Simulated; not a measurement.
# The cost of calculations on CH8GeOSi

CH8GeOSi has 12 atoms, and is taken here with a charge of +1 and with spin multiplicity 2. A run at the PBE0-DH/def2-TZVP level (195 basis functions) took 19 s, on 4 threads of an Arm Neoverse V2.

Neighbour distances include: Ge–O 1.76 Å, Si–O 1.88 Å, Si–C 1.76 Å, Ge–H 1.36 to 1.76 Å. The geometry need not be a minimum. Single point, run with an electronic-structure code. Settings: def2-TZVP (195 functions); unrestricted. PBE0-DH (16 frozen orbitals) took 19 s on 4 threads of an Arm Neoverse V2. Result: energy −2483.66658 hartree.

Another geometry was used too. Neighbour distances include: Ge–O 1.99 Å, Si–O 1.83 Å, Si–C 2.08 Å, Ge–H 1.72 Å. The geometry need not be a minimum. Single point, computed with an electronic-structure code. Settings: cc-pVTZ-DK (249 functions); unrestricted; density fitting; scalar-relativistic. r²SCAN-D3(BJ) took 30 s on 4 threads of an Arm Neoverse V2. Result: energy −2506.67408 hartree.

The PBE0-DH/def2-TZVP run was launched with `dft run in.yaml --threads 4 --pin off --events-out ev --progress --plain --max-ram 10444MiB`.

Each time is the wall time of a single run on a host shared with other jobs, which makes it rough. The program was a development build of December 2026, and later builds may differ in speed. Unless noted, its times include a search for a lower state from other starts. Results belong to these settings; their convergence is not shown here.
